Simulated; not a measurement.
# What r²SCAN and CCSD(T) cost for SiNHSO

SiNHSO (SMILES [nH]1[si-]2o[s+]12) has 5 atoms, and is taken here as neutral and with spin multiplicity 1. A run at the CCSD(T)/def2-TZVPP level (160 basis functions) needed 46 s, on 1 thread of an Arm Neoverse V1. Every run below took under a minute.

Neighbour distances include: Si–S 2.58 Å, S–O 1.65 Å, N–S 1.72 Å, Si–O 1.72 Å. Single points, run with an electronic-structure code. Hardware for each run: 1 thread of an Arm Neoverse V1.
- r²SCAN-D4 (def2-SVP, 69 functions; no search from other starts): 2.0 s; energy −817.79187 hartree
- HF (STO-3G, 29 functions): 0.16 s; energy −806.91507 hartree

No cost ratio is given, since the runs differ in settings.

Another geometry was used too. Neighbour distances include: Si–S 2.60 Å, S–O 1.68 Å, N–S 1.73 Å, Si–O 1.74 Å. Single point, computed with an electronic-structure code. Settings: def2-TZVPP (160 functions). CCSD(T) (12 frozen orbitals) took 46 s on 1 thread of an Arm Neoverse V1. Result: energy −817.17401 hartree, correlation energy −0.76530 hartree.

The CCSD(T)/def2-TZVPP run was launched with `dft run input.yaml --threads 1 --pin off --max-ram 2610MiB --events-out events.jsonl --progress --plain --runs-dir runs`.

Times are wall-clock times, each measured once on a shared host, where other jobs can slow it. The times of the program are those of a development build of December 2026. Unless noted, its times include a search for a lower state from other starts. Results belong to these settings; their convergence is not shown here.
